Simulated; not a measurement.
# What PBE and HSE06 cost for Zr31TiO63

The system is a supercell of composition Zr31TiO63 with a charge of +2 per cell. A run at the HSE06 level (95 atoms, 1×1×1 k mesh) finished in 2.0 min, on 8 threads of an AMD EPYC 9R14 (Zen 4). Every run below took under five minutes.

Cell: 95 atoms, edges of 10.241, 10.241 and 10.568 Å, angles of 90°, 11.67 Å³ per atom. Single points with forces, run with an electronic-structure code. Settings: no spin polarisation. Hardware for each run: 8 threads of an AMD EPYC 9R14 (Zen 4).
- PBE (plane waves to 420 eV with PAW (an earlier set); 1×1×1 shifted mesh): 14 s; gap 3.73 eV, largest force 0.057 eV/Å
- r²SCAN (plane waves to 500 eV with PAW (an earlier set); 1×1×1 mesh): 12 s; gap 4.02 eV, largest force 0.098 eV/Å
- HSE06 (plane waves to 420 eV with PAW (an earlier set); 1×1×1 mesh): 2.0 min; gap 5.27 eV, largest force 0.255 eV/Å

No ratio to PBE is drawn for r²SCAN or HSE06, since the runs differ in settings.

The HSE06 run was launched with `dft run input.yaml --threads 8 --pin off --max-ram 19783MiB --backend cpu --events-out ev --progress --plain --runs-dir out`.

Times are wall-clock times, each measured once on a host shared with other jobs, which makes it rough. The program was a development build of December 2026, and later builds may differ in speed. Gaps lie between the cell's highest filled and lowest empty level on the k mesh. The results hold for the settings shown, and need not be converged.
